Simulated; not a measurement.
Timings for C12H10N2Zr: PBE, CCSD(T) and more

C12H10N2Zr has 25 atoms, and is taken here as neutral and with spin multiplicity 1. A run at the CCSD(T)/def2-SVP level (277 basis functions) finished in 25 s, on one NVIDIA H100 GPU and 2 threads of an AMD EPYC 7R13 (Zen 3), building on an earlier run. Every run below took under a minute.

Neighbour distances: Zr–C 2.24 to 2.53 Å, C–N 1.18 Å, C–C 1.42 to 1.43 Å, C–H 1.10 Å. Single points, computed with an electronic-structure code. Settings: no search from other starts. Each one ran with one NVIDIA H100 GPU and 2 threads of an AMD EPYC 7R13 (Zen 3).

Method     Basis                      Energy (hartree)  Correlation energy (hartree)  HOMO–LUMO gap (eV)  Dipole (D)  Wall time  Notes
PBE-D4     def2-TZVP (534 functions)  −619.46019        –                             3.04                7.23        7.5 s      density fitting; core potential; started from an earlier run; also forces
r²SCAN-D4  def2-TZVP (534 functions)  −619.85160        –                             3.32                –           6.0 s      density fitting; core potential; started from an earlier run
HF         STO-3G (107 functions)     −4065.55426       –                             11.84               –           4.1 s
B3LYP-D4   def2-TZVP (534 functions)  −620.19677        –                             4.46                –           9.5 s      density fitting; core potential; started from an earlier run
PBE0-D4    def2-TZVP (534 functions)  −619.47029        –                             4.87                7.52        7.5 s      density fitting; core potential; started from an earlier run; also forces
MP2        def2-TZVP (534 functions)  −618.56744        −2.62260                      –                   –           6.5 s      14 frozen orbitals; core potential; started from an earlier run
RPA@PBE    def2-TZVP (534 functions)  −619.79138        −3.99246                      –                   –           12 s       14 frozen orbitals; core potential; started from an earlier run
CCSD(T)    def2-SVP (277 functions)   −617.62979        −2.33136                      –                   –           25 s       14 frozen orbitals; core potential; started from an earlier run

No ratio to PBE-D4/def2-TZVP is drawn for the higher levels, because of different settings or a start from an earlier run.

The CCSD(T)/def2-SVP run was launched with:
    dft run in.yaml --threads 2 --pin off --events-out ev --progress --plain --max-ram 32768MiB --backend cuda --devices 0, --max-vram 18GiB

Each time is the wall time of a single run on a host shared with other jobs, which makes it rough. Other jobs may have used the GPU too. The times of the program are those of a development build of December 2026. Results belong to these settings; their convergence is not shown here.
